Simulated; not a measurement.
# How long does CCSD(T) take for C3H8N2?

C3H8N2 (SMILES C=C(N)CN) has 13 atoms, and is taken here as neutral and with spin multiplicity 1. A run at the CCSD(T)/def2-TZVPP level (267 basis functions) took 2.6 min, on 4 threads of an Arm Neoverse V2. Every run below took under five minutes.

Neighbour distances: C–N 1.38 to 1.46 Å, C–C 1.34 to 1.50 Å, N–H 1.01 Å, C–H 1.08 to 1.10 Å. Single points, computed with an electronic-structure code. Hardware for each run: 4 threads of an Arm Neoverse V2.

| Method | Basis | Energy (hartree) | Correlation energy (hartree) | HOMO–LUMO gap (eV) | Dipole (D) | Wall time | Notes |
| --- | --- | --- | --- | --- | --- | --- | --- |
| LDA | def2-TZVPP (267 functions) | −226.70152 | – | 4.50 | – | 1.1 s |  |
| BLYP-D4 | def2-TZVPP (267 functions) | −228.62994 | – | 4.41 | – | 1.8 s |  |
| B97M-V | def2-TZVPP (267 functions) | −228.69312 | – | 5.00 | – | 7.0 s |  |
| r²SCAN-D4 | def2-TZVPP (267 functions) | −228.57585 | – | 5.08 | 1.70 | 3.8 s | also forces |
| BHLYP-D4 | def2-TZVPP (267 functions) | −228.57646 | – | 8.27 | – | 2.2 s |  |
| HSE06-D4 | def2-TZVPP (267 functions) | −228.43145 | – | 5.78 | – | 2.5 s |  |
| PBE0-D4 | def2-TZVPP (267 functions) | −228.44495 | – | 6.55 | – | 2.0 s |  |
| B2PLYP | def2-TZVPP (267 functions) | −228.51085 | – | – | – | 4.7 s | 5 frozen orbitals |
| MP2 | def2-QZVPP (525 functions) | −228.22980 | −0.99093 | – | – | 21 s | 5 frozen orbitals |
| RPA@PBE | def2-TZVPP (267 functions) | −228.68383 | −1.50475 | – | – | 4.9 s | 5 frozen orbitals |
| CCSD(T) | def2-TZVPP (267 functions) | −228.23525 | −1.00723 | – | – | 2.6 min | 5 frozen orbitals |

With matching settings and hardware, B2PLYP/def2-TZVPP took about 4.2 times as long as LDA/def2-TZVPP, RPA@PBE/def2-TZVPP about 4.4 times and CCSD(T)/def2-TZVPP about 140 times. No ratio to LDA/def2-TZVPP is drawn for r²SCAN-D4/def2-TZVPP or MP2/def2-QZVPP, since the runs differ in settings.

Each time is the wall time of a single run on a shared host, where other jobs can slow it. The times of the program are those of a development build of December 2026. Unless noted, its times include a search for a lower state from other starts. Results belong to these settings; their convergence is not shown here.
